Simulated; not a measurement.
# The cost of calculations on CH3Te

CH3Te (SMILES [CH2-][TeH]) has 5 atoms, and is taken here with a charge of −1 and with spin multiplicity 1. A run at the CCSD(T)/def2-TZVPPD level (147 basis functions) needed 12 s, on 2 threads of an Arm Neoverse V2.

Neighbour distances: C–Te 2.08 Å, Te–H 1.74 Å, C–H 1.10 Å. Single points, run with an electronic-structure code. Settings: def2-TZVPPD (147 functions); core potential. Each one ran with 2 threads of an Arm Neoverse V2.

| Method | Energy (hartree) | Correlation energy (hartree) | HOMO–LUMO gap (eV) | Wall time | Notes |
| --- | --- | --- | --- | --- | --- |
| PBE-D4 | −307.85336 | – | – | 1.6 s |  |
| r²SCAN-D4 | −307.99037 | – | – | 3.0 s |  |
| B3LYP-D4 | −308.01445 | – | – | 1.9 s |  |
| PBE0-D4 | −307.87267 | – | 3.37 | 1.8 s |  |
| ωB97M-V | −307.85224 | – | – | 8.0 s |  |
| CCSD(T) | −307.24383 | −0.68275 | – | 12 s | 5 frozen orbitals |

On like hardware and at like settings, r²SCAN-D4 took about 1.9 times as long as PBE-D4, ωB97M-V about 5.2 times and CCSD(T) about 7.7 times.

The CCSD(T) run was launched with `dft run in.yaml --threads 2 --pin off --events-out ev --progress --plain --max-ram 4352MiB`.

Times are wall-clock times, each measured once on a host shared with other jobs, which makes it rough. The program was a development build of December 2026, and later builds may differ in speed. Unless noted, its times include a search for a lower state from other starts. The results hold for the settings shown, and need not be converged.
